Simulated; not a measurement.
# LiBiTe2: results and run times by method

The system is a crystal of composition LiBiTe2. A run at the HSE06 level (4 atoms, 4×4×4 k mesh) finished in 4.2 min, on 2 threads of an Arm Neoverse N1. Every run below took under ten minutes.

Cell: 4 atoms, space group P4/mmm, edges of 4.415, 4.415 and 6.183 Å, angles of 90°, 30.12 Å³ per atom. Single points with forces and stress, run with an electronic-structure code. Settings: no spin polarisation.

| Method | Basis | k mesh | Gap (eV) | Pressure (GPa) | Wall time | Hardware | Notes |
| --- | --- | --- | --- | --- | --- | --- | --- |
| PBE | PAW, 420 eV | 6×6×4 | none | 0.5 | 16 s | 2 threads, Arm Neoverse N1 | also bands on a path and fields on a grid |
| r²SCAN | PAW, 500 eV | 4×4×4 | 0.04 | 0.0 | 6.0 s | 4 threads, Arm Neoverse N1 |  |
| HSE06 | PAW, 420 eV | 4×4×4 | none | −0.9 | 4.2 min | 2 threads, Arm Neoverse N1 | also bands on a path and fields on a grid |

No ratio to PBE is drawn for r²SCAN or HSE06, since the runs differ in hardware or settings.

The starting cell is the same as above. Relaxation of cell and atoms, computed with an electronic-structure code. Settings: plane waves to 420 eV with PAW; a 4×4×4 k mesh; no spin polarisation. HSE06 took 6.7 min on 2 threads of an Arm Neoverse N1. Result: relaxed volume 29.49 Å³/atom, no gap.

Starting cell: 4 atoms, space group P4/mmm, edges of 4.432, 4.432 and 6.212 Å, angles of 90°, 30.51 Å³ per atom. Relaxations of cell and atoms, run with an electronic-structure code. Settings: a 6×6×4 k mesh; no spin polarisation. Each one ran with 2 threads of an Arm Neoverse N1.

| Method | Basis | Relaxed volume (Å³/atom) | Gap (eV) | Wall time |
| --- | --- | --- | --- | --- |
| PBEsol | PAW, 420 eV | 29.12 | none | 27 s |
| r²SCAN | PAW, 500 eV | 30.12 | 0.01 | 63 s |

No ratio is drawn from the two times, since the runs differ in settings.

The HSE06 (single point) run was launched with `dft run input.yaml --threads 2 --pin off --max-ram 2211MiB --backend cpu --events-out ev --progress --plain --runs-dir out`.

Times are wall-clock times, each measured once on a shared host, where other jobs can slow it. The times of the program are those of a development build of December 2026. Gaps are read on the k mesh, which can miss the band edges. The results hold for the settings shown, and need not be converged.
